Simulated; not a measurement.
# How long does CCSD(T) take for C6H10?

C6H10 (SMILES CC=CC1CC1) has 16 atoms, and is taken here as neutral and with spin multiplicity 1. A run at the CCSD(T)/def2-SVP level (134 basis functions) finished in 18 s, on 4 threads of an Arm Neoverse V1.

Neighbour distances: C–C 1.35 to 1.52 Å, C–H 1.09 to 1.10 Å. Single points, computed with an electronic-structure code. Hardware for each run: 4 threads of an Arm Neoverse V1.

| Method | Basis | Energy (hartree) | Correlation energy (hartree) | Wall time | Notes |
| --- | --- | --- | --- | --- | --- |
| MP2 | def2-TZVPP (326 functions) | −234.06871 | −1.00729 | 6.6 s | 6 frozen orbitals |
| CCSD(T) | def2-SVP (134 functions) | −233.73735 | −0.92669 | 18 s | 6 frozen orbitals |

No cost ratio is given, since the runs differ in settings.

Another geometry was used too. Neighbour distances: C–C 1.33 to 1.51 Å, C–H 1.08 to 1.09 Å. Single point, computed with an electronic-structure code. Settings: def2-SVP (134 functions); no search from other starts. r²SCAN-D4 took 1.4 s on 4 threads of an Arm Neoverse V1. Result: energy −234.28693 hartree.

The CCSD(T)/def2-SVP run was launched with `dft run input.yaml --threads 4 --pin off --max-ram 8700MiB --events-out events.jsonl --progress --plain --runs-dir runs`.

Each time is the wall time of a single run on a shared host, where other jobs can slow it. The times of the program are those of a development build of December 2026. Unless noted, its times include a search for a lower state from other starts. Results belong to these settings; their convergence is not shown here.
